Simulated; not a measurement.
# Timings for CuIn2: PBE and r²SCAN

The system is a crystal of composition CuIn2. A relaxation of cell and atoms at the r²SCAN level (6 atoms, 12×12×6 k mesh) needed 10 min, on 1 thread of an Arm Neoverse V2.

Starting cell: 6 atoms, space group P6_3/mmc, edges of 4.691, 4.691 and 6.902 Å, angles of 90°, 90° and 120°, 21.93 Å³ per atom. Relaxations of cell and atoms, run with an electronic-structure code. Settings: a 12×12×6 k mesh; no spin polarisation. Hardware for each run: 1 thread of an Arm Neoverse V2.

| Method | Basis | Relaxed volume (Å³/atom) | Gap (eV) | Wall time | Notes |
| --- | --- | --- | --- | --- | --- |
| PBE | PAW, 420 eV | 22.00 | none | 2.6 min | also fields on a grid |
| r²SCAN | PAW, 500 eV | 21.14 | none | 10 min |  |

No cost ratio is given, since the runs differ in settings.

The r²SCAN run was launched with `dft run input.yaml --threads 1 --pin off --max-ram 2560MiB --backend cpu --events-out ev --progress --plain --runs-dir out`.

Each time is the wall time of a single run on a shared host, where other jobs can slow it. The times of the program are those of a development build of December 2026. Results belong to these settings; their convergence is not shown here.
